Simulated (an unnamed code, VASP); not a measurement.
How long does r²SCAN take for Au8?

The system is a slab of composition Au8. A run at the r²SCAN+rVV10 level (8 atoms, 14×8×1 k mesh) took 3.0 min in the unnamed code, on 2 threads of an AMD EPYC 7R13 (Zen 3).

Starting cell: 8 atoms, edges of 3.895, 3.895 and 29.504 Å, angles of 90°. Relaxation of the atoms, computed with VASP 6.6.1. Settings: plane waves to 520 eV with PAW (Au); a 9×9×1 k mesh; no spin polarisation; PBEsol. Result: no gap.

Another structure of this composition: 8 atoms, edges of 3.038, 5.787 and 29.957 Å, angles of 90°. Single point with forces and fields on a grid, run with the unnamed code. Settings: plane waves to 500 eV with PAW (an earlier set); a 14×8×1 k mesh; no spin polarisation. r²SCAN+rVV10 took 3.0 min on 2 threads of an AMD EPYC 7R13 (Zen 3). Result: no gap, largest force 0.035 eV/Å.

The r²SCAN+rVV10 run was launched with:
    dft run input.yaml --threads 2 --pin off --max-ram 22528MiB --backend cpu --events-out ev --progress --plain --runs-dir out

Each time is the wall time of a single run on a host shared with other jobs, which makes it rough. The unnamed code was a development build of December 2026, and later builds may differ in speed. Results belong to these settings; their convergence is not shown here.
